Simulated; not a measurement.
# The cost of calculations on Lu2In

The system is a crystal of composition Lu2In. A relaxation of cell and atoms at the r²SCAN level (6 atoms, 9×9×6 k mesh) finished in 36 s, on 8 threads of an Arm Neoverse V2. Every run below took under a minute.

Starting cell: 6 atoms, space group P6_3/mmc, edges of 5.260, 5.260 and 6.584 Å, angles of 90°, 90° and 120°, 26.29 Å³ per atom. Relaxations of cell and atoms, computed with an electronic-structure code. Settings: a 9×9×6 k mesh; no spin polarisation. Each run used 8 threads of an Arm Neoverse V2.
- PBE (plane waves to 420 eV with PAW; also fields on a grid): 26 s; relaxed volume 26.45 Å³/atom, no gap
- PBEsol (plane waves to 420 eV with PAW; also fields on a grid): 42 s; relaxed volume 25.14 Å³/atom, no gap
- r²SCAN (plane waves to 500 eV with PAW): 36 s; relaxed volume 25.94 Å³/atom, no gap

No ratio to PBE is drawn for r²SCAN, since the runs differ in settings.

The r²SCAN run was launched with `dft run input.yaml --threads 8 --pin off --max-ram 14336MiB --backend cpu --events-out ev --progress --plain --runs-dir out`.

Each time is the wall time of a single run on a host shared with other jobs, which makes it rough. The program was a development build of December 2026, and later builds may differ in speed. Results belong to these settings; their convergence is not shown here.
